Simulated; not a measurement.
# MgBSi127: results and run times by method

The system is a supercell of composition MgBSi127 with a charge of +2 per cell. A run at the r²SCAN level (129 atoms, 1×1×1 shifted k mesh) needed 19 s, on one NVIDIA GB200 GPU and 8 threads of an Arm Neoverse V2. Every run below took under a minute.

Cell: 129 atoms, edges of 15.366 Å, angles of 60°, 19.89 Å³ per atom. Single point with forces, populations and analysis of states, computed with an electronic-structure code. Settings: plane waves to 500 eV with PAW; a 1×1×1 shifted k mesh; spin-polarised; symmetry off. r²SCAN took 19 s on one NVIDIA GB200 GPU and 8 threads of an Arm Neoverse V2. Result: gap 0.02 eV, largest force 0.128 eV/Å, net moment 0.38 μB.

Starting cell: 129 atoms, edges of 15.366 Å, angles of 60°, 19.89 Å³ per atom. Its atoms' positions may differ from those above. Relaxation of the atoms, run with an electronic-structure code. Further output: populations. Settings: plane waves to 420 eV with PAW; a 1×1×1 shifted k mesh; spin-polarised; symmetry off. PBEsol took 9.2 s on one NVIDIA GB200 GPU and 8 threads of an Arm Neoverse V2. Result: no gap.

The r²SCAN run was launched with `dft run in.yaml --threads 8 --pin off --max-ram 118750MiB --runs-dir r --events-out ev --progress --plain --backend cuda --devices 0, --max-vram 170GiB`.

Times are wall-clock times, each measured once on a host shared with other jobs, which makes it rough. Other jobs may have used the GPU too. The times of the program are those of a development build of December 2026. With spin, its times can include a search for a lower state. Gaps lie between the cell's highest filled and lowest empty level on the k mesh. The 1×1×1 mesh is coarse, and a denser one would cost more. Some runs may not have reached the lowest state. Results belong to these settings; their convergence is not shown here.
